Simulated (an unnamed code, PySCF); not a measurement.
GeCl3: results and run times by method

GeCl3 has 4 atoms, and is taken here with a charge of −1 and with spin multiplicity 1. A run at the CCSD(T)/def2-TZVPPD level (207 basis functions) took 65 s in the unnamed code, on 4 threads of an Arm Neoverse V2, building on an earlier run. Every run below took under five minutes.

Neighbour distances: Ge–Cl 2.33 Å. Single points, run with the unnamed code. Settings: no search from other starts; started from an earlier run. Each run used 4 threads of an Arm Neoverse V2.

Method     Basis                        Energy (hartree)  Correlation energy (hartree)  HOMO–LUMO gap (eV)  Wall time  Notes
PBE-D4     def2-TZVPD (192 functions)   −3457.01933       –                             4.39                1.8 s      also forces
r²SCAN-D4  def2-TZVPD (192 functions)   −3457.78707       –                             4.96                3.4 s
B3LYP-D4   def2-TZVPD (192 functions)   −3457.98891       –                             5.67                2.7 s
PBE0-D4    def2-TZVPD (192 functions)   −3457.17460       –                             6.04                2.6 s
ωB97M-V    def2-TZVPD (192 functions)   −3457.70851       –                             8.63                7.0 s
B2PLYP     def2-TZVPD (192 functions)   −3457.12858       –                             –                   4.0 s      24 frozen orbitals
MP2        def2-TZVPD (192 functions)   −3454.93026       −0.80976                      –                   2.0 s      24 frozen orbitals
RPA@PBE    def2-TZVPD (192 functions)   −3455.34848       −1.29242                      –                   3.0 s      24 frozen orbitals
CCSD(T)    def2-TZVPPD (207 functions)  −3455.02044       −0.89991                      –                   65 s       24 frozen orbitals

No ratio to PBE-D4/def2-TZVPD is drawn for the higher levels, since the runs differ in settings.

Another geometry was used too. Neighbour distances: Ge–Cl 2.30 Å. Single points, computed with PySCF 2.14.0. Settings: def2-TZVPPD (207 functions); density fitting. Each run used 2 threads of an Intel Xeon Platinum 8259CL (Cascade Lake).

Method     Energy (hartree)  HOMO–LUMO gap (eV)  Notes
PBE-D4     −3457.01901       4.40
r²SCAN-D4  −3457.78748       4.98
ωB97M-V    −3457.70888       8.51
PBE-QIDH   −3456.53852       –                   29 frozen orbitals

The CCSD(T)/def2-TZVPPD run was launched with:
    dft run in.yaml --threads 4 --pin off --events-out ev --progress --plain --max-ram 3916MiB

Each time is the wall time of a single run on a host shared with other jobs, which makes it rough. The unnamed code was a development build of December 2026, and later builds may differ in speed. The results hold for the settings shown, and need not be converged.
